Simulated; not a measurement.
# How long does r²SCAN take for K3N2H?

The system is a crystal of composition K3N2H. A run at the r²SCAN level (6 atoms, 6×6×6 k mesh) took 29 s, on 1 thread of an AMD EPYC 9R45 (Zen 5).

Starting cell: 6 atoms, space group R-3m, edges of 5.038 Å, angles of 87.6°, 21.26 Å³ per atom. Relaxation of cell and atoms, computed with an electronic-structure code. Further output: populations and fields on a grid. Settings: plane waves to 420 eV with PAW; a 6×6×6 k mesh; spin-polarised. PBE took 37 s on 1 thread of an AMD EPYC 9R45 (Zen 5). Result: relaxed volume 21.38 Å³/atom, no gap, net moment 1.94 μB.

Another cell: 6 atoms, space group R-3m, edges of 5.047 Å, angles of 87.8°, 21.38 Å³ per atom. Single point with forces, stress and populations, run with an electronic-structure code. Settings: plane waves to 500 eV with PAW; a 6×6×6 k mesh; spin-polarised. r²SCAN took 29 s on 1 thread of an AMD EPYC 9R45 (Zen 5). Result: gap 0.33 eV, pressure −1.0 GPa, largest force 0.441 eV/Å, net moment 2.00 μB.

The r²SCAN run was launched with `dft run input.yaml --threads 1 --pin off --max-ram 2560MiB --backend cpu --events-out ev --progress --plain --runs-dir out`.

Each time is the wall time of a single run on a shared host, where other jobs can slow it. The program was a development build of December 2026, and later builds may differ in speed. With spin, its times can include a search for a lower state. Gaps are read on the k mesh, which can miss the band edges. Some runs may not have reached the lowest state. Results belong to these settings; their convergence is not shown here.
